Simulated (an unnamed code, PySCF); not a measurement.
C4H8O3 at 9 levels of theory: results, times and hardware

C4H8O3 has 15 atoms, and is taken here with a charge of +1 and with spin multiplicity 2. A run at the CCSD(T)/def2-TZVPP level (329 basis functions) finished in 90 s in the unnamed code, on one NVIDIA H100 GPU and 2 threads of an AMD EPYC 7R13 (Zen 3).

Neighbour distances: C–O 1.38 to 1.42 Å, C–C 1.54 Å, C–H 1.09 to 1.10 Å. Single points, run with the unnamed code. Settings: unrestricted. Each one ran with one NVIDIA H100 GPU and 2 threads of an AMD EPYC 7R13 (Zen 3).

Method     Basis                       Energy (hartree)  Correlation energy (hartree)  Wall time  Notes
PBE-D4     def2-TZVPP (329 functions)  −382.27276        –                             10 s
r²SCAN-D4  def2-TZVPP (329 functions)  −382.49949        –                             5.5 s
B3LYP-D4   def2-TZVPP (329 functions)  −382.70686        –                             7.0 s
PBE0-D4    def2-TZVPP (329 functions)  −382.26862        –                             8.0 s
ωB97M-V    def2-TZVPP (329 functions)  −382.53461        –                             13 s
B2PLYP     def2-TZVPP (329 functions)  −382.37902        –                             12 s       7 frozen orbitals
MP2        def2-QZVPP (639 functions)  −381.93716        −1.40931                      25 s       7 frozen orbitals
CCSD(T)    def2-TZVPP (329 functions)  −381.94173        −1.43104                      90 s       7 frozen orbitals

No ratio to PBE-D4/def2-TZVPP is drawn for the higher levels, because of different settings or searches for a lower state. The T1 diagnostic reaches 0.057, so coupled cluster is less dependable here than usual.

Neighbour distances: C–O 1.38 to 1.42 Å, C–C 1.54 Å, C–H 1.09 to 1.10 Å. Single points, run with PySCF 2.14.0. Settings: 6-31G* (114 functions); unrestricted. Each one ran with 1 thread of an Intel Xeon Platinum 8175M (Skylake).

Method  Energy (hartree)  Notes
B3LYP   −382.53034
B2PLYP  −382.12398        7 frozen orbitals

The CCSD(T)/def2-TZVPP run was launched with:
    dft run in.yaml --threads 2 --pin off --events-out ev --progress --plain --max-ram 22528MiB --backend cuda --devices 0, --max-vram 18GiB

Each time is the wall time of a single run on a shared host, where other jobs can slow it. Other jobs may have used the GPU too. The unnamed code was a development build of December 2026, and later builds may differ in speed. Unless noted, its times include a search for a lower state from other starts. The results hold for the settings shown, and need not be converged.
